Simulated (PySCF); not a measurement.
# C5H2F4O2: results and run times by method

C5H2F4O2 (SMILES FC1=COC=C(C(F)(F)F)O1) has 13 atoms, and is taken here as neutral and with spin multiplicity 1. An NMR calculation at the PBE0/pcSseg-1 level (197 basis functions) took 30 s in PySCF, on 1 thread of an Arm Neoverse V2. Every run below took under a minute.

Neighbour distances: C–F 1.32 to 1.34 Å, C–O 1.36 to 1.40 Å, C–C 1.32 to 1.50 Å, C–H 1.07 to 1.08 Å. NMR calculations with field gradients, run with PySCF 2.14.0 (with in-house routines). Settings: density fitting.

| Method | Basis | Mean C shielding (ppm) | Mean H shielding (ppm) | HOMO–LUMO gap (eV) | Wall time | Hardware | Notes |
| --- | --- | --- | --- | --- | --- | --- | --- |
| KT3 | def2-SVP (164 functions) | 68.5 | 25.99 | 3.31 | 35 s | 1 thread, Intel Xeon Platinum 8488C (Sapphire Rapids) | continuum solvent, acetonitrile; also a triplet excitation |
| PBE0 | pcSseg-1 (197 functions) | 50.2 | 25.60 | 5.42 | 30 s | 1 thread, Arm Neoverse V2 |  |

No ratio is drawn from the two times, since the runs differ in hardware and settings.

Times are wall-clock times, each measured once on a host shared with other jobs, which makes it rough. Results belong to these settings; their convergence is not shown here.
